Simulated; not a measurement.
C2H9FN2Si: results and run times by method

C2H9FN2Si (SMILES CC(F)[SiH](N)N) has 15 atoms, and is taken here as neutral and with spin multiplicity 1. A geometry optimisation at the PBE0/def2-SVP level (133 basis functions) took 46 s, on 2 threads of an Arm Neoverse V2. Every run below took under a minute.

Neighbour distances at the start include: Si–N 1.67 to 1.68 Å, Si–C 1.82 Å, C–F 1.39 Å, C–C 1.56 Å. Geometry optimisations, computed with an electronic-structure code. Settings: def2-SVP (133 functions).

Method  Energy (hartree)  Dipole (D)  Wall time  Hardware
PBE-D4  −579.72469        1.82        40 s       2 threads, Arm Neoverse V1
PBE0    −579.76966        2.00        46 s       2 threads, Arm Neoverse V2

No ratio is drawn from the two times, since the runs differ in hardware.

The PBE0 run was launched with:
    dft run input.yaml --threads 2 --pin off --max-ram 3072MiB --backend cpu --events-out ev --progress --plain --runs-dir out

Times are wall-clock times, each measured once on a host shared with other jobs, which makes it rough. The times of the program are those of a development build of December 2026. Unless noted, its times include a search for a lower state from other starts. Results belong to these settings; their convergence is not shown here.
